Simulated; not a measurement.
# Timings for CH5BClGa: HF and r²SCAN

CH5BClGa has 9 atoms, and is taken here as neutral and with spin multiplicity 1. A run at the r²SCAN-D4/def2-SVP level (103 basis functions) finished in 1.8 s, on 2 threads of an Arm Neoverse V1. Every run below took under ten seconds.

Neighbour distances: Ga–Cl 2.19 Å, B–C 1.56 Å, C–H 1.09 to 1.10 Å, B–H 1.17 to 1.18 Å. No bond of normal length joins CH5B and GaCl, which come within 3.08 Å. Single points, computed with an electronic-structure code. Hardware for each run: 2 threads of an Arm Neoverse V1.

| Method | Basis | Energy (hartree) | Wall time | Notes |
| --- | --- | --- | --- | --- |
| r²SCAN-D4 | def2-SVP (103 functions) | −2450.52734 | 1.8 s | no search from other starts |
| HF | STO-3G (42 functions) | −2420.14533 | 0.79 s |  |

No ratio is drawn from the two times, since the runs differ in settings.

The r²SCAN-D4/def2-SVP run was launched with `dft run input.yaml --threads 2 --pin off --max-ram 4350MiB --events-out events.jsonl --progress --plain --runs-dir runs`.

Times are wall-clock times, each measured once on a shared host, where other jobs can slow it. The times of the program are those of a development build of December 2026. Unless noted, its times include a search for a lower state from other starts. The results hold for the settings shown, and need not be converged.
